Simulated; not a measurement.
Timings for C2HBNaO: r²SCAN, CCSD(T) and more

C2HBNaO has 6 atoms, and is taken here with a charge of −1 and with spin multiplicity 1. A run at the CCSD(T)/def2-SVPD level (109 basis functions) finished in 12 s, on 2 threads of an Arm Neoverse V1. Every run below took under a minute.

Neighbour distances include: Na–O 2.18 Å, Na–C 2.32 to 2.49 Å, Na–B 2.58 Å, B–O 1.33 Å. Single points, computed with an electronic-structure code. Each one ran with 2 threads of an Arm Neoverse V1.

Method   Basis                        Energy (hartree)  Correlation energy (hartree)  Wall time  Notes
MP2      def2-TZVPPD (203 functions)  −338.62483        −0.82561                      3.9 s      5 frozen orbitals
CCSD(T)  def2-SVPD (109 functions)    −338.14715        −0.60243                      12 s       5 frozen orbitals

No ratio is drawn from the two times, since the runs differ in settings.

Another geometry was used too. Neighbour distances include: Na–O 2.05 Å, Na–C 2.22 Å, Na–B 2.49 Å, B–O 1.30 Å. Single point, computed with an electronic-structure code. Settings: def2-SVPD (109 functions); no search from other starts. r²SCAN-D4 took 2.1 s on 2 threads of an Arm Neoverse V1. Result: energy −338.89404 hartree.

The CCSD(T)/def2-SVPD run was launched with:
    dft run input.yaml --threads 2 --pin off --max-ram 4350MiB --events-out events.jsonl --progress --plain --runs-dir runs

Times are wall-clock times, each measured once on a shared host, where other jobs can slow it. The program was a development build of December 2026, and later builds may differ in speed. Unless noted, its times include a search for a lower state from other starts. The results hold for the settings shown, and need not be converged.
